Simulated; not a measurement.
# The cost of calculations on InSi2H7

InSi2H7 has 10 atoms, and is taken here as neutral and with spin multiplicity 1. A run at the r²SCAN-D4/def2-SVP level (97 basis functions) needed 6.0 s, on 1 thread of an Intel Xeon at 2.5 GHz (Skylake/Cascade Lake).

Neighbour distances: In–Si 2.79 Å, Si–H 1.47 to 1.49 Å. No bond of normal length joins InSiH2, SiH4 and H, which come within 2.28 Å. Single points, run with an electronic-structure code. Each one ran with 1 thread of an Intel Xeon at 2.5 GHz (Skylake/Cascade Lake).

| Method | Basis | Energy (hartree) | HOMO–LUMO gap (eV) | Wall time | Notes |
| --- | --- | --- | --- | --- | --- |
| r²SCAN-D4 | def2-SVP (97 functions) | −773.06069 | 3.01 | 6.0 s | no search from other starts; core potential |
| HF | STO-3G (52 functions) | −6257.95571 | – | 2.2 s |  |

No ratio is drawn from the two times, since the runs differ in settings.

The r²SCAN-D4/def2-SVP run was launched with `dft run input.yaml --threads 1 --pin off --max-ram 2610MiB --events-out events.jsonl --progress --plain --runs-dir runs`.

Times are wall-clock times, each measured once on a shared host, where other jobs can slow it. The program was a development build of December 2026, and later builds may differ in speed. Unless noted, its times include a search for a lower state from other starts. The results hold for the settings shown, and need not be converged.
